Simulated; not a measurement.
# What PBE0 and CCSD(T) cost for C2H3F2Sn

C2H3F2Sn has 8 atoms, and is taken here with a charge of +1 and with spin multiplicity 1. A run at the CCSD(T)/def2-SVP level (97 basis functions) took 36 s, on 1 thread of an Intel Xeon at 2.5 GHz (Skylake/Cascade Lake). Every run below took under a minute.

Neighbour distances: Sn–F 1.93 to 2.27 Å, C–F 1.44 Å, C–C 1.32 Å, C–H 1.09 Å. Single points, run with an electronic-structure code. Settings: core potential. Each run used 1 thread of an Intel Xeon at 2.5 GHz (Skylake/Cascade Lake).

| Method | Basis | Energy (hartree) | Correlation energy (hartree) | HOMO–LUMO gap (eV) | Wall time | Notes |
| --- | --- | --- | --- | --- | --- | --- |
| PBE0 | def2-TZVPD (237 functions) | −491.59255 | – | 4.41 | 25 s | also forces |
| MP2 | def2-TZVPP (216 functions) | −490.71247 | −1.10747 | – | 21 s | 8 frozen orbitals |
| CCSD(T) | def2-SVP (97 functions) | −490.02613 | −0.76870 | – | 36 s | 8 frozen orbitals |

No ratio to PBE0/def2-TZVPD is drawn for MP2/def2-TZVPP or CCSD(T)/def2-SVP, since the runs differ in settings.

The CCSD(T)/def2-SVP run was launched with `dft run input.yaml --threads 1 --pin off --max-ram 2610MiB --events-out events.jsonl --progress --plain --runs-dir runs`.

Each time is the wall time of a single run on a shared host, where other jobs can slow it. The times of the program are those of a development build of December 2026. Unless noted, its times include a search for a lower state from other starts. The results hold for the settings shown, and need not be converged.
